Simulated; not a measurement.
LiGaH2: results and run times by method

LiGaH2 has 4 atoms, and is taken here as neutral and with spin multiplicity 1. A run at the CCSD(T)/def2-QZVPP level (184 basis functions) needed 19 s, on 1 thread of an Arm Neoverse V1. Every run below took under five minutes.

Neighbour distances: Li–Ga 2.34 Å, Ga–H 1.65 Å, Li–H 1.86 Å. Single points, run with an electronic-structure code.

Method    Basis                       Energy (hartree)  Correlation energy (hartree)  Wall time  Hardware                   Notes
BLYP      def2-QZVPP (184 functions)  −1933.65104       –                             16 s       1 thread, Arm Neoverse V1  unrestricted
PBE       def2-QZVPP (184 functions)  −1933.26016       –                             18 s       1 thread, Arm Neoverse V1  unrestricted
B97M-V    def2-QZVPP (184 functions)  −1933.23875       –                             45 s       1 thread, Arm Neoverse V1  unrestricted
r²SCAN    def2-QZVPP (184 functions)  −1933.55817       –                             58 s       1 thread, Arm Neoverse V1  unrestricted
HF        def2-QZVPP (184 functions)  −1931.86077       –                             20 s       1 thread, Arm Neoverse V1  unrestricted
B3LYP     def2-QZVPP (184 functions)  −1933.64586       –                             19 s       1 thread, Arm Neoverse V1  unrestricted
PBE0      def2-QZVPP (184 functions)  −1933.30023       –                             19 s       1 thread, Arm Neoverse V1  unrestricted
ωB97M-V   def2-QZVPP (184 functions)  −1933.45453       –                             68 s       1 thread, Arm Neoverse V1  unrestricted
B2PLYP    def2-QZVPP (184 functions)  −1933.14202       –                             61 s       1 thread, Arm Neoverse V1  15 frozen orbitals; unrestricted
MP2       def2-SVPD (66 functions)    −1931.63783       −0.07396                      3.8 s      1 thread, AMD EPYC 9B14    15 frozen orbitals; unrestricted; also forces
RPA@PBE   6-31G (42 functions)        −1931.57129       −0.12403                      3.5 s      1 thread, AMD EPYC 9B14    15 frozen orbitals; unrestricted
CCSD(T)   def2-QZVPP (184 functions)  −1931.98369       −0.12848                      19 s       1 thread, Arm Neoverse V1  15 frozen orbitals
CCSDT(Q)  6-31G (42 functions)        −1931.53621       −0.07063                      1.4 s      1 thread, AMD EPYC 9B14    15 frozen orbitals
CCSDTQ    6-31G (42 functions)        −1931.53622       −0.07064                      8.5 s      1 thread, AMD EPYC 9B14    15 frozen orbitals
full CI   6-31G (42 functions)        −1931.53622       –                             9.5 s      1 thread, AMD EPYC 9B14    15 frozen orbitals

With matching settings and hardware, full CI/6-31G took about 7.0 times as long as CCSDT(Q)/6-31G. ⟨S²⟩ of the unrestricted determinant reaches 0.55, against 0.00 for a pure spin state.

The CCSD(T)/def2-QZVPP run was launched with:
    dft run in.yaml --threads 1 --pin off --events-out ev --progress --plain --max-ram 2393MiB

Each time is the wall time of a single run on a host shared with other jobs, which makes it rough. The times of the program are those of a development build of December 2026. Unless noted, its times include a search for a lower state from other starts. Results belong to these settings; their convergence is not shown here.
